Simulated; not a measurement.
How long does CCSDT(Q) take for AlAs?

AlAs has 2 atoms, and is taken here with a charge of +1 and with spin multiplicity 2. A run at the CCSDT(Q)/cc-pVTZ level (77 basis functions) finished in 23 s, on one NVIDIA H100 GPU and 2 threads of an AMD EPYC 7R13 (Zen 3).

Neighbour distances: Al–As 2.16 Å. Single points, computed with an electronic-structure code.

Method    Basis                       Energy (hartree)  Correlation energy (hartree)  Wall time  Hardware                                            Notes
PBE       cc-pVTZ (77 functions)      −2477.52028       –                             16 s       1 thread, AMD EPYC 7R13 (Zen 3)                     unrestricted
r²SCAN    cc-pVTZ (77 functions)      −2477.95551       –                             22 s       1 thread, AMD EPYC 7R13 (Zen 3)                     unrestricted
HF        cc-pVTZ (77 functions)      −2475.87864       –                             6.5 s      1 thread, AMD EPYC 7R13 (Zen 3)                     unrestricted
B3LYP     cc-pVTZ (77 functions)      −2478.05297       –                             16 s       1 thread, AMD EPYC 7R13 (Zen 3)                     unrestricted
PBE0      cc-pVTZ (77 functions)      −2477.60848       –                             12 s       1 thread, AMD EPYC 7R13 (Zen 3)                     unrestricted
ωB97M-V   cc-pVTZ (77 functions)      −2477.85758       –                             37 s       1 thread, AMD EPYC 7R13 (Zen 3)                     unrestricted
B2PLYP    cc-pVTZ (77 functions)      −2477.46551       –                             14 s       1 thread, AMD EPYC 7R13 (Zen 3)                     19 frozen orbitals; unrestricted
RPA@PBE   cc-pVTZ (77 functions)      −2476.09928       −0.25679                      19 s       1 thread, AMD EPYC 7R13 (Zen 3)                     19 frozen orbitals; unrestricted
CCSD(T)   cc-pVTZ (77 functions)      −2476.00783       −0.18788                      20 s       1 thread, AMD EPYC 7R13 (Zen 3)                     19 frozen orbitals; restricted open-shell
CCSD(T)   def2-QZVPP (159 functions)  −2476.02265       −0.19745                      2.4 min    1 thread, Arm Neoverse V2                           19 frozen orbitals; restricted open-shell
CCSDT(Q)  cc-pVTZ (77 functions)      −2476.01028       −0.19033                      23 s       1 × NVIDIA H100 + 2 threads, AMD EPYC 7R13 (Zen 3)  19 frozen orbitals; restricted open-shell
CCSDTQ    cc-pVDZ (45 functions)      −2475.90006       −0.16064                      17 s       1 × NVIDIA H100 + 2 threads, AMD EPYC 7R13 (Zen 3)  19 frozen orbitals; restricted open-shell
full CI   cc-pVDZ (45 functions)      −2475.90009       –                             7.0 s      1 × NVIDIA H100 + 2 threads, AMD EPYC 7R13 (Zen 3)  19 frozen orbitals; restricted open-shell

No ratio to PBE/cc-pVTZ is drawn for the higher levels, because of different hardware or settings or searches for a lower state. ⟨S²⟩ of the unrestricted determinant reaches 1.79, against 0.75 for a pure spin state. CCSDT(Q)/cc-pVTZ lies 2.45 millihartree below CCSD(T)/cc-pVTZ.

Another geometry was used too. Neighbour distances: Al–As 2.58 Å. Single points, run with an electronic-structure code. Hardware for each run: 1 thread of an Intel Xeon at 2.5 GHz.

Method         Basis                   Energy (hartree)  Correlation energy (hartree)  Wall time  Notes
PBE            cc-pVDZ (45 functions)  −2477.46419       –                             27 s       unrestricted
MP2            6-31G* (54 functions)   −2475.62489       −0.07980                      60 s       19 frozen orbitals; unrestricted
MRCISD+Q(7,7)  STO-3G (27 functions)   −2448.14643       –                             36 s       frozen core; restricted open-shell; density fitting

No ratio to PBE/cc-pVDZ is drawn for MP2/6-31G* or MRCISD+Q(7,7)/STO-3G, since the runs differ in settings. ⟨S²⟩ of the unrestricted determinant reaches 1.83, against 0.75 for a pure spin state. A busy host probably lengthened the runs of PBE/cc-pVDZ and MP2/6-31G*.

The CCSDT(Q)/cc-pVTZ run was launched with:
    dft run in.yaml --threads 2 --pin off --events-out ev --progress --plain --max-ram 24576MiB --backend cuda --devices 0, --max-vram 18GiB

Each time is the wall time of a single run on a shared host, where other jobs can slow it. Other jobs may have used the GPU too. The times of the program are those of a development build of December 2026. Unless noted, its times include a search for a lower state from other starts. The results hold for the settings shown, and need not be converged.
